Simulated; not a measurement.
# How long does r²SCAN take for ZnSnSiH4O?

ZnSnSiH4O has 8 atoms, and is taken here as neutral and with spin multiplicity 1. A run at the r²SCAN-D4/def2-SVP level (109 basis functions) finished in 3.0 s, on 2 threads of an Arm Neoverse V2. Every run below took under ten seconds.

Neighbour distances include: Zn–Sn 2.80 Å, Sn–Si 2.70 Å, Si–O 1.61 Å, Si–H 1.49 Å. No bond of normal length joins ZnSnSiH2O, H and H, which come within 2.23 Å. Single points, computed with an electronic-structure code. Each one ran with 2 threads of an Arm Neoverse V2.

| Method | Basis | Energy (hartree) | HOMO–LUMO gap (eV) | Wall time | Notes |
| --- | --- | --- | --- | --- | --- |
| r²SCAN-D4 | def2-SVP (109 functions) | −2360.32415 | 2.05 | 3.0 s | no search from other starts; core potential |
| HF | STO-3G (63 functions) | −8082.05933 | – | 5.1 s |  |

No ratio is drawn from the two times, since the runs differ in settings.

The r²SCAN-D4/def2-SVP run was launched with `dft run input.yaml --threads 2 --pin off --max-ram 4350MiB --events-out events.jsonl --progress --plain --runs-dir runs`.

Each time is the wall time of a single run on a shared host, where other jobs can slow it. The times of the program are those of a development build of December 2026. Unless noted, its times include a search for a lower state from other starts. Results belong to these settings; their convergence is not shown here.
